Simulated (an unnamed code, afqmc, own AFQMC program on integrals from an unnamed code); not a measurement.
GeH: results and run times by method

GeH has 2 atoms, and is taken here with a charge of −1 and with spin multiplicity 1. A run at the full CI/aug-cc-pVDZ level (45 basis functions) finished in 74 s in the unnamed code, on 1 thread of an Arm Neoverse N1.

Neighbour distances: Ge–H 1.63 Å. The geometry need not be a minimum. Single points, computed with the unnamed code.

Method               Basis                       Energy (hartree)  Correlation energy (hartree)  Wall time  Hardware                                           Notes
BLYP                 aug-cc-pVTZ (82 functions)  −2077.66631       –                             12 s       1 thread, Arm Neoverse V2                          unrestricted
PBE                  aug-cc-pVTZ (82 functions)  −2077.28851       –                             11 s       1 thread, Arm Neoverse V2                          unrestricted
r²SCAN               aug-cc-pVTZ (82 functions)  −2077.59646       –                             19 s       1 thread, Arm Neoverse V2                          unrestricted
HF                   aug-cc-pVTZ (82 functions)  −2075.95143       –                             2.3 s      1 thread, Arm Neoverse V2                          unrestricted
B3LYP                aug-cc-pVTZ (82 functions)  −2077.65866       –                             11 s       1 thread, Arm Neoverse V2                          unrestricted
PBE0                 aug-cc-pVTZ (82 functions)  −2077.34104       –                             5.5 s      1 thread, Arm Neoverse V2                          unrestricted
ωB97M-V              aug-cc-pVTZ (82 functions)  −2077.48305       –                             16 s       1 thread, Arm Neoverse V2                          unrestricted
PBE-QIDH             aug-cc-pVTZ (82 functions)  −2076.95601       –                             6.0 s      1 thread, Arm Neoverse V2                          14 frozen orbitals; unrestricted
MP2                  6-31G (31 functions)        −2075.58922       −0.03344                      0.66 s     1 thread, Arm Neoverse V2                          14 frozen orbitals; unrestricted
RPA@PBE              aug-cc-pVTZ (82 functions)  −2076.13884       −0.20969                      16 s       1 thread, Arm Neoverse V2                          14 frozen orbitals; unrestricted
FIC-NEVPT4(SD)(6,3)  aug-cc-pVDZ (45 functions)  −2075.95205       –                             0.51 s     1 thread, Intel Xeon 6975P-C (Granite Rapids)      frozen core; no search from other starts
CCSD(T)              def2-TZVPPD (71 functions)  −2075.99246       −0.13674                      3.2 s      1 × NVIDIA H100 + 1 thread, AMD EPYC 7R13 (Zen 3)  14 frozen orbitals
CCSD(T)              aug-cc-pVTZ (82 functions)  −2076.05226       −0.13764                      3.0 s      1 thread, Arm Neoverse V2                          14 frozen orbitals
CCSDT(Q)             aug-cc-pVTZ (82 functions)  −2076.05907       −0.14445                      18 s       1 thread, Arm Neoverse V2                          14 frozen orbitals
full CI              aug-cc-pVDZ (45 functions)  −2075.96897       –                             74 s       1 thread, Arm Neoverse N1                          14 frozen orbitals

With matching settings and hardware, CCSDT(Q)/aug-cc-pVTZ took about 5.9 times as long as CCSD(T)/aug-cc-pVTZ. No ratio to CCSD(T)/aug-cc-pVTZ is drawn for full CI/aug-cc-pVDZ, since the runs differ in hardware and settings. The highest filled level lies above zero in at least one run, where the extra charge is then held only by the finite basis. ⟨S²⟩ of the unrestricted determinant reaches 1.03, against 0.00 for a pure spin state. CCSDT(Q)/aug-cc-pVTZ lies 6.81 millihartree below CCSD(T)/aug-cc-pVTZ.

The geometry is the same as above. Single points, run with afqmc (an in-house AFQMC program). Settings: 6 correlated electrons; integrals made beforehand.

Method    Basis                       Energy (hartree)  Hardware                                            Notes
AFQMC/HF  aug-cc-pVDZ (45 functions)  −2075.96489       1 × NVIDIA H100 + 2 threads, AMD EPYC 7R13 (Zen 3)  phaseless, with the HF trial state; statistical error 0.74 millihartree
AFQMC/HF  aug-cc-pVTZ (82 functions)  −2076.05097       1 thread, Arm Neoverse V1                           phaseless, with the HF trial state; statistical error 1.55 millihartree

Another geometry was used too. Neighbour distances: Ge–H 1.81 Å. The geometry need not be a minimum. Single points, run with the unnamed code.

Method         Basis                       Energy (hartree)  Wall time  Hardware                                            Notes
PBE            aug-cc-pVDZ (45 functions)  −2077.21511       9.5 s      1 thread, Arm Neoverse N1                           unrestricted
MRCISD+Q(2,2)  aug-cc-pVTZ (82 functions)  −2076.04784       2.3 s      1 × NVIDIA H100 + 5 threads, AMD EPYC 7R13 (Zen 3)  frozen core

No ratio is drawn from the two times, since the runs differ in hardware and settings. The highest filled level lies above zero in at least one run, where the extra charge is then held only by the finite basis. ⟨S²⟩ of the unrestricted determinant reaches 1.00, against 0.00 for a pure spin state.

The full CI/aug-cc-pVDZ run was launched with:
    dft run in.yaml --threads 1 --pin off --events-out ev --progress --plain --max-ram 2393MiB

Each time is the wall time of a single run on a shared host, where other jobs can slow it. Other jobs may have used the GPU too. The unnamed code was a development build of December 2026, and later builds may differ in speed. Unless noted, its times include a search for a lower state from other starts. Results belong to these settings; their convergence is not shown here.
